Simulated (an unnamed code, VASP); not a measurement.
# Na4SeS: PBEsol and r²SCAN

The system is a crystal of composition Na4SeS. A relaxation of cell and atoms at the r²SCAN+rVV10 level (6 atoms, 6×6×6 k mesh) finished in 26 min in VASP, with 1 MPI rank on an AMD EPYC (Zen 5).

Starting cell: 6 atoms, space group F-43m, edges of 5.670 Å, angles of 60°, 21.48 Å³ per atom. Relaxation of cell and atoms, run with VASP 6.6.1. Settings: plane waves to 550 eV with PAW (Na_pv, S, Se); a 6×6×6 k mesh; no spin polarisation. r²SCAN+rVV10 took 26 min with 1 MPI rank on an AMD EPYC (Zen 5). Result: relaxed volume 20.99 Å³/atom, no gap.

The time of r²SCAN+rVV10 includes a first relaxation with PBE, which took 2.6 min.

Starting cell: 6 atoms, space group F-43m, edges of 5.916 Å, angles of 60°, 24.41 Å³ per atom. Relaxation of cell and atoms, computed with the unnamed code. Further output: fields on a grid. Settings: plane waves to 420 eV with PAW; a 4×4×4 k mesh; no spin polarisation; PBEsol. Result: relaxed volume 21.48 Å³/atom, no gap.

Each step of the r²SCAN+rVV10 run was launched with `mpirun -np 1 vasp_std > vasp.out`.

Times are wall-clock times, each measured once on a shared host, where other jobs can slow it. The unnamed code was a development build of December 2026. Results belong to these settings; their convergence is not shown here.
